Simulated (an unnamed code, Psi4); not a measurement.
The cost of calculations on SF6

SF6 has 7 atoms, and is taken here with a charge of +1 and with spin multiplicity 2. A run at the CCSD(T)/def2-TZVPP level (228 basis functions) needed 73 s in the unnamed code, on one NVIDIA H100 GPU and 2 threads of an AMD EPYC 7R13 (Zen 3).

Neighbour distances: S–F 1.57 Å. Single points, computed with the unnamed code. Settings: unrestricted.

Method     Basis                       Energy (hartree)  Correlation energy (hartree)  Wall time  Hardware                                            Notes
PBE-D4     def2-TZVPP (228 functions)  −996.26563        –                             40 s       2 threads, AMD EPYC 7R13 (Zen 3)
r²SCAN-D4  def2-TZVPP (228 functions)  −996.70874        –                             73 s       2 threads, AMD EPYC 7R13 (Zen 3)
B3LYP-D4   def2-TZVPP (228 functions)  −996.94458        –                             88 s       2 threads, AMD EPYC 7R13 (Zen 3)
PBE0-D4    def2-TZVPP (228 functions)  −996.23872        –                             53 s       2 threads, AMD EPYC 7R13 (Zen 3)
ωB97M-V    def2-TZVPP (228 functions)  −996.76884        –                             1.9 min    2 threads, AMD EPYC 7R13 (Zen 3)
B2PLYP     def2-TZVPP (228 functions)  −996.48395        –                             56 s       2 threads, AMD EPYC 7R13 (Zen 3)                    11 frozen orbitals
MP2        def2-QZVPP (412 functions)  −995.65436        −1.83090                      52 s       1 × NVIDIA H100 + 2 threads, AMD EPYC 7R13 (Zen 3)  11 frozen orbitals
CCSD(T)    def2-TZVPP (228 functions)  −995.53872        −1.75829                      73 s       1 × NVIDIA H100 + 2 threads, AMD EPYC 7R13 (Zen 3)  11 frozen orbitals

No ratio to PBE-D4/def2-TZVPP is drawn for the higher levels, because of different hardware or settings or searches for a lower state. The T1 diagnostic reaches 0.065, so coupled cluster is less dependable here than usual.

The geometry is the same as above. Single points, computed with Psi4 1.11. Settings: 6-31G* (102 functions); unrestricted.

Method   Energy (hartree)  Correlation energy (hartree)  Notes
PBE      −995.88952        –                             also forces
M06-L    −996.51581        –
HF       −993.35406        –                             also forces
ωB97X-V  −996.28844        –
B2PLYP   −995.96333        –                             11 frozen orbitals; density fitting for correlation
MP2      −994.61925        −1.26519                      11 frozen orbitals
MP3      −994.57426        −1.22020                      11 frozen orbitals

The CCSD(T)/def2-TZVPP run was launched with:
    dft run in.yaml --threads 2 --pin off --events-out ev --progress --plain --max-ram 32768MiB --backend cuda --devices 0, --max-vram 18GiB

Times are wall-clock times, each measured once on a host shared with other jobs, which makes it rough. Other jobs may have used the GPU too. The unnamed code was a development build of December 2026, and later builds may differ in speed. Unless noted, its times include a search for a lower state from other starts. The results hold for the settings shown, and need not be converged.
